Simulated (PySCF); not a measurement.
# Si4O6Cl4 at 2 levels of theory: results, times and hardware

Si4O6Cl4 has 14 atoms, and is taken here as neutral and with spin multiplicity 1. An NMR calculation at the PBE0/pcSseg-1 level (294 basis functions) finished in 94 s in PySCF, on 2 threads of an Intel Xeon Platinum 8259CL (Cascade Lake).

Neighbour distances: Si–Cl 2.00 to 2.01 Å, Si–O 1.66 Å. NMR calculations, computed with PySCF 2.14.0 (with in-house routines). Settings: pcSseg-1 (294 functions); density fitting. Each one ran with 2 threads of an Intel Xeon Platinum 8259CL (Cascade Lake).
- PBE0 (also field gradients and fields on a grid): 94 s; HOMO–LUMO gap 9.47 eV
- ωB97X-D: 1.7 min; HOMO–LUMO gap 13.19 eV

No cost ratio is given, since the runs differ in settings.

Each time is the wall time of a single run on a host shared with other jobs, which makes it rough. The results hold for the settings shown, and need not be converged.
